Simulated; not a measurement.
C2H9FSi2: results and run times by method

C2H9FSi2 (SMILES C[SiH]([SiH3])CF) has 14 atoms, and is taken here as neutral and with spin multiplicity 1. A run at the CCSD(T)/def2-TZVPP level (303 basis functions) finished in 3.3 min, on 4 threads of an AMD EPYC 9R45 (Zen 5). Every run below took under five minutes.

Neighbour distances include: Si–Si 2.34 Å, Si–C 1.87 to 1.90 Å, C–F 1.39 Å, Si–H 1.49 Å. Single points, run with an electronic-structure code. Each run used 4 threads of an AMD EPYC 9R45 (Zen 5).

Method     Basis                       Energy (hartree)  Correlation energy (hartree)  HOMO–LUMO gap (eV)  Dipole (D)  Wall time  Notes
PBE-D4     def2-TZVPP (303 functions)  −760.03726        –                             6.16                1.51        1.2 s      also forces
r²SCAN-D4  def2-TZVPP (303 functions)  −760.39997        –                             6.72                1.56        1.8 s      also forces
PBE0-D4    def2-TZVPP (303 functions)  −760.11196        –                             8.20                –           1.5 s
ωB97M-V    def2-TZVPP (303 functions)  −760.41489        –                             11.90               1.60        5.0 s      also forces
ωB97X-V    def2-TZVPP (303 functions)  −760.39936        –                             12.46               –           3.5 s
B2PLYP     def2-TZVPP (303 functions)  −760.16561        –                             –                   –           2.6 s      13 frozen orbitals
MP2        def2-QZVPP (581 functions)  −759.31461        −0.91792                      –                   –           12 s       13 frozen orbitals
CCSD(T)    def2-TZVPP (303 functions)  −759.32043        −0.94972                      –                   –           3.3 min    13 frozen orbitals

At the same numerical settings on the same kind of machine, r²SCAN-D4/def2-TZVPP took about 1.4 times as long as PBE-D4/def2-TZVPP, and ωB97M-V/def2-TZVPP about 4.0 times. No ratio to PBE-D4/def2-TZVPP is drawn for the other higher levels, since the runs differ in settings.

The CCSD(T)/def2-TZVPP run was launched with:
    dft run in.yaml --threads 4 --pin off --events-out ev --progress --plain --max-ram 10444MiB

Times are wall-clock times, each measured once on a shared host, where other jobs can slow it. The times of the program are those of a development build of December 2026. Unless noted, its times include a search for a lower state from other starts. The results hold for the settings shown, and need not be converged.
